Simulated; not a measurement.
# C2HBF at 6 levels of theory: results, times and hardware

C2HBF has 5 atoms, and is taken here as neutral and with spin multiplicity 2. A run at the CCSD(T)/def2-TZVPP level (138 basis functions) needed 21 s, on 2 threads of an Intel Xeon Platinum 8259CL (Cascade Lake).

Neighbour distances: C–F 1.31 Å, C–C 1.34 Å, B–C 1.46 to 1.48 Å, C–H 1.08 Å. Single points, computed with an electronic-structure code. Settings: def2-TZVPP (138 functions); unrestricted. Hardware for each run: 2 threads of an Intel Xeon Platinum 8259CL (Cascade Lake).

| Method | Energy (hartree) | Correlation energy (hartree) | Wall time | Notes |
| --- | --- | --- | --- | --- |
| PBE-D4 | −201.20783 | – | 1.7 s |  |
| r²SCAN-D4 | −201.33602 | – | 3.7 s |  |
| B3LYP-D4 | −201.44254 | – | 2.3 s |  |
| PBE0-D4 | −201.21499 | – | 2.3 s |  |
| ωB97M-V | −201.37160 | – | 6.0 s |  |
| CCSD(T) | −201.03952 | −0.65167 | 21 s | 4 frozen orbitals |

No ratio to PBE-D4 is drawn for the higher levels, because of different settings or searches for a lower state.

The CCSD(T) run was launched with `dft run in.yaml --threads 2 --pin off --events-out ev --progress --plain --max-ram 4352MiB`.

Each time is the wall time of a single run on a host shared with other jobs, which makes it rough. The program was a development build of December 2026, and later builds may differ in speed. Unless noted, its times include a search for a lower state from other starts. Results belong to these settings; their convergence is not shown here.
